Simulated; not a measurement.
# GaSi11HO24 at 3 levels of theory: results, times and hardware

The system is a supercell of composition GaSi11HO24 with a charge of +1 per cell. A run at the HSE06 level (37 atoms, 1×1×1 shifted k mesh) needed 2.6 min, on 8 threads of an Arm Neoverse V1, building on an earlier run. Every run below took under five minutes.

Cell: 37 atoms, edges of 7.454, 7.454 and 10.042 Å, angles of 70.3°, 70.3° and 71.4°, 13.00 Å³ per atom. Single points with forces, computed with an electronic-structure code. Settings: a 1×1×1 shifted k mesh; spin-polarised; total moment held. Each run used 8 threads of an Arm Neoverse V1.
- PBE (plane waves to 550 eV with PAW (an earlier set)): 14 s; gap 0.14 eV, largest force 0.012 eV/Å, net moment 1.00 μB
- r²SCAN (plane waves to 500 eV with PAW (an earlier set)): 23 s; gap 0.16 eV, largest force 0.389 eV/Å, net moment 1.00 μB
- HSE06 (plane waves to 420 eV with PAW (an earlier set); started from an earlier run; also populations, field gradients and analysis of states): 2.6 min; gap 0.69 eV, largest force 1.394 eV/Å, net moment 1.00 μB

No ratio to PBE is drawn for r²SCAN or HSE06, since the runs differ in settings. At one k point in this cell, the results of HSE06 may be off.

The HSE06 run was launched with `dft run input.yaml --threads 8 --pin off --max-ram 18841MiB --backend cpu --events-out ev --progress --plain --runs-dir out`.

Times are wall-clock times, each measured once on a shared host, where other jobs can slow it. The times of the program are those of a development build of December 2026. With spin, its times can include a search for a lower state. Gaps lie between the cell's highest filled and lowest empty level on the k mesh. The 1×1×1 mesh is coarse, and a denser one would cost more. The results hold for the settings shown, and need not be converged.
